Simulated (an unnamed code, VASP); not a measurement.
# What HSE06 cost for Pb16Se3S13

The system is a periodic cell of composition Pb16Se3S13. A run at the HSE06 level (64 atoms, 1×1×1 k mesh) needed 29 s in the unnamed code, on one NVIDIA GB200 GPU and 8 threads of an Arm Neoverse V2.

Cell: 64 atoms, space group P1, edges of 11.873 Å, angles of 90°, 26.15 Å³ per atom. Single points with forces, populations and analysis of states, run with the unnamed code. Settings: a 1×1×1 k mesh; no spin polarisation. Each run used one NVIDIA GB200 GPU and 8 threads of an Arm Neoverse V2.

| Method | Basis | Gap (eV) | Largest force (eV/Å) | Wall time |
| --- | --- | --- | --- | --- |
| r²SCAN | PAW, 500 eV | 0.48 | 0.096 | 4.5 s |
| HSE06 | PAW, 420 eV | 0.73 | 0.099 | 29 s |

No cost ratio is given, since the runs differ in settings.

The cell is the same as above. Single point with forces and stress, run with VASP 6.6.1. Settings: plane waves to 520 eV with PAW (Pb_d, S, Se); a 1×1×1 shifted k mesh; no spin polarisation; symmetry off; PBEsol on one NVIDIA H100 GPU and 1 MPI rank on an AMD EPYC 7R13 (Zen 3). Result: gap 1.49 eV, pressure 0.0 GPa, largest force 0.016 eV/Å.

The HSE06 run was launched with `dft run in.yaml --threads 8 --pin off --max-ram 118750MiB --runs-dir r --events-out ev --progress --plain --backend cuda --devices 0, --max-vram 170GiB`.

Each time is the wall time of a single run on a host shared with other jobs, which makes it rough. Other jobs may have used the GPU too. The times of the unnamed code are those of a development build of December 2026. Gaps are read on the k mesh, which can miss the band edges. The results hold for the settings shown, and need not be converged.
